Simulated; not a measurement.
# What PBE and r²SCAN cost for TiAsS3

The system is a crystal of composition TiAsS3. A run at the r²SCAN level (10 atoms, 6×6×6 k mesh) finished in 88 s, on 1 thread of an AMD EPYC 7R43 (Zen 3). Every run below took under ten minutes.

Cell: 10 atoms, space group R-3, edges of 7.809 Å, angles of 46.1°, 22.57 Å³ per atom. Single points with forces and stress, run with an electronic-structure code. Settings: a 6×6×6 k mesh; no spin polarisation. Hardware for each run: 1 thread of an AMD EPYC 7R43 (Zen 3).

| Method | Basis | Gap (eV) | Pressure (GPa) | Largest force (eV/Å) | Wall time | Notes |
| --- | --- | --- | --- | --- | --- | --- |
| PBE | PAW, 420 eV | none | 0.0 | 0.008 | 5.1 min | also bands on a path, DOS, Bader charges, populations and fields on a grid |
| r²SCAN | PAW, 500 eV | none | −1.3 | 0.219 | 88 s |  |

No cost ratio is given, since the runs differ in settings.

The r²SCAN run was launched with `dft run input.yaml --threads 1 --pin off --max-ram 2560MiB --backend cpu --events-out ev --progress --plain --runs-dir out`.

Each time is the wall time of a single run on a shared host, where other jobs can slow it. The program was a development build of December 2026, and later builds may differ in speed. The results hold for the settings shown, and need not be converged.
